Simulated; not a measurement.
# What PBE and PBE0 cost for Ga4O6

Ga4O6 has 10 atoms, and is taken here with a charge of +1 and with spin multiplicity 2. A run at the PBE0-D4/def2-TZVP level (378 basis functions) finished in 50 s, on 4 threads of an Arm Neoverse V2. Every run below took under a minute.

Neighbour distances: Ga–Ga 2.63 to 2.64 Å, Ga–O 1.75 to 2.10 Å, O–O 1.59 Å. Single points, run with an electronic-structure code. Settings: def2-TZVP (378 functions); unrestricted; no search from other starts. Each run used 4 threads of an Arm Neoverse V2.

| Method | Energy (hartree) | Wall time | Notes |
| --- | --- | --- | --- |
| PBE-D4 | −8149.21616 | 17 s | started from an earlier run |
| HF | −8142.20260 | 54 s | started from an earlier run |
| PBE0-D4 | −8149.31420 | 50 s |  |

No ratio to PBE-D4 is drawn for PBE0-D4, since the runs differ in settings. ⟨S²⟩ of the unrestricted determinant reaches 1.07, against 0.75 for a pure spin state.

The PBE0-D4 run was launched with `dft run in.yaml --threads 4 --pin off --events-out ev --progress --plain --max-ram 6963MiB`.

Times are wall-clock times, each measured once on a host shared with other jobs, which makes it rough. The times of the program are those of a development build of December 2026. Results belong to these settings; their convergence is not shown here.
